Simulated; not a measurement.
# AlSiH4OCl at 11 levels of theory: results, times and hardware

AlSiH4OCl (SMILES [OH][Al]([SiH3])[Cl]) has 8 atoms, and is taken here as neutral and with spin multiplicity 1. A run at the CCSD(T)/def2-TZVPP level (213 basis functions) took 63 s, on 2 threads of an Arm Neoverse V2. Every run below took under five minutes.

Neighbour distances include: Al–Cl 2.10 Å, Al–Si 2.43 Å, Al–O 1.69 Å, Si–H 1.49 Å. Single points, run with an electronic-structure code. Hardware for each run: 2 threads of an Arm Neoverse V2.

| Method | Basis | Energy (hartree) | Correlation energy (hartree) | HOMO–LUMO gap (eV) | Dipole (D) | Wall time | Notes |
| --- | --- | --- | --- | --- | --- | --- | --- |
| BLYP-D4 | def2-TZVPP (213 functions) | −1069.93919 | – | 5.02 | – | 2.3 s |  |
| revPBE-D4 | def2-TZVPP (213 functions) | −1069.73445 | – | 5.06 | – | 2.2 s |  |
| B97M-V | def2-TZVPP (213 functions) | −1069.67087 | – | 5.38 | – | 10 s |  |
| r²SCAN-D4 | def2-TZVPP (213 functions) | −1069.82653 | – | 5.48 | 0.70 | 5.5 s | also forces |
| BHLYP-D4 | def2-TZVPP (213 functions) | −1069.92173 | – | 8.73 | – | 3.3 s |  |
| HSE06-D4 | def2-TZVPP (213 functions) | −1069.45564 | – | 6.13 | – | 3.4 s |  |
| PBE0-D4 | def2-TZVPP (213 functions) | −1069.47996 | – | 6.89 | – | 3.2 s |  |
| B2PLYP | def2-TZVPP (213 functions) | −1069.53024 | – | – | – | 6.0 s | 16 frozen orbitals |
| MP2 | def2-QZVPP (387 functions) | −1068.46239 | −0.68466 | – | – | 16 s | 16 frozen orbitals |
| RPA@PBE | def2-TZVPP (213 functions) | −1068.76139 | −1.06996 | – | – | 4.7 s | 16 frozen orbitals |
| CCSD(T) | def2-TZVPP (213 functions) | −1068.44643 | −0.70116 | – | – | 63 s | 16 frozen orbitals |

With matching settings and hardware, B2PLYP/def2-TZVPP took about 2.7 times as long as BLYP-D4/def2-TZVPP, RPA@PBE/def2-TZVPP about 2.1 times and CCSD(T)/def2-TZVPP about 28 times. No ratio to BLYP-D4/def2-TZVPP is drawn for r²SCAN-D4/def2-TZVPP or MP2/def2-QZVPP, since the runs differ in settings.

The CCSD(T)/def2-TZVPP run was launched with `dft run in.yaml --threads 2 --pin off --events-out ev --progress --plain --max-ram 4352MiB`.

Times are wall-clock times, each measured once on a host shared with other jobs, which makes it rough. The times of the program are those of a development build of December 2026. Unless noted, its times include a search for a lower state from other starts. The results hold for the settings shown, and need not be converged.
